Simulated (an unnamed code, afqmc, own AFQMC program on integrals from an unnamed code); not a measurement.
# How long does CCSDT(Q) take for SBr?

SBr has 2 atoms, and is taken here with a charge of +1 and with spin multiplicity 5, which need not be its ground state. A run at the CCSDT(Q)/cc-pVDZ level (45 basis functions) finished in 9.0 s in the unnamed code, on 1 thread of an Arm Neoverse V1.

Neighbour distances: S–Br 2.03 Å. Single points, computed with the unnamed code. Settings: unrestricted.

| Method | Basis | Energy (hartree) | Correlation energy (hartree) | Wall time | Hardware | Notes |
| --- | --- | --- | --- | --- | --- | --- |
| LDA | cc-pVDZ (45 functions) | −2966.76946 | – | 1.9 s | 1 thread, Arm Neoverse V1 |  |
| PBE | cc-pVDZ (45 functions) | −2971.16326 | – | 3.0 s | 1 thread, Arm Neoverse V1 |  |
| r²SCAN | cc-pVDZ (45 functions) | −2971.67417 | – | 6.5 s | 1 thread, Arm Neoverse V2 |  |
| HF | cc-pVDZ (45 functions) | −2969.38301 | – | 0.96 s | 1 thread, Arm Neoverse V1 |  |
| B3LYP | cc-pVDZ (45 functions) | −2971.75800 | – | 3.0 s | 1 thread, Arm Neoverse V1 |  |
| PBE0 | cc-pVDZ (45 functions) | −2971.28284 | – | 1.6 s | 1 thread, Arm Neoverse V2 |  |
| ωB97M-V | cc-pVDZ (45 functions) | −2971.54623 | – | 6.0 s | 1 thread, Arm Neoverse V2 |  |
| B2PLYP | cc-pVDZ (45 functions) | −2971.14885 | – | 3.4 s | 1 thread, Arm Neoverse V1 | 19 frozen orbitals |
| RPA@PBE | cc-pVDZ (45 functions) | −2969.69314 | −0.33252 | 4.8 s | 1 thread, Arm Neoverse V1 | 19 frozen orbitals |
| CCSD(T) | cc-pVDZ (45 functions) | −2969.59779 | −0.21478 | 3.4 s | 1 thread, Arm Neoverse V1 | 19 frozen orbitals; also forces |
| CCSD(T) | def2-TZVPP (90 functions) | −2969.73227 | −0.30168 | 7.5 s | 1 × NVIDIA H100 + 1 thread, AMD EPYC 7R13 (Zen 3) | 19 frozen orbitals |
| CCSDT | cc-pVDZ (45 functions) | −2969.59847 | −0.21545 | 24 s | 1 thread, Arm Neoverse V1 | 19 frozen orbitals; also forces |
| CCSDT(Q) | cc-pVDZ (45 functions) | −2969.59883 | −0.21581 | 9.0 s | 1 thread, Arm Neoverse V1 | 19 frozen orbitals |

No ratio to PBE/cc-pVDZ is drawn for the higher levels, because of different hardware or settings or searches for a lower state. CCSDT(Q)/cc-pVDZ lies 1.04 millihartree below CCSD(T)/cc-pVDZ.

The geometry is the same as above. Single point, computed with afqmc (an in-house AFQMC program). Settings: cc-pVDZ (45 functions); unrestricted; 12 correlated electrons; integrals made beforehand. AFQMC/CISD (phaseless, with the CISD trial state; statistical error 0.29 millihartree) result: energy −2969.59842 hartree.

The CCSDT(Q)/cc-pVDZ run was launched with `dft run in.yaml --threads 1 --pin off --events-out ev --progress --plain --max-ram 2393MiB`.

Each time is the wall time of a single run on a host shared with other jobs, which makes it rough. Other jobs may have used the GPU too. The times of the unnamed code are those of a development build of December 2026. Unless noted, its times include a search for a lower state from other starts. Results belong to these settings; their convergence is not shown here.
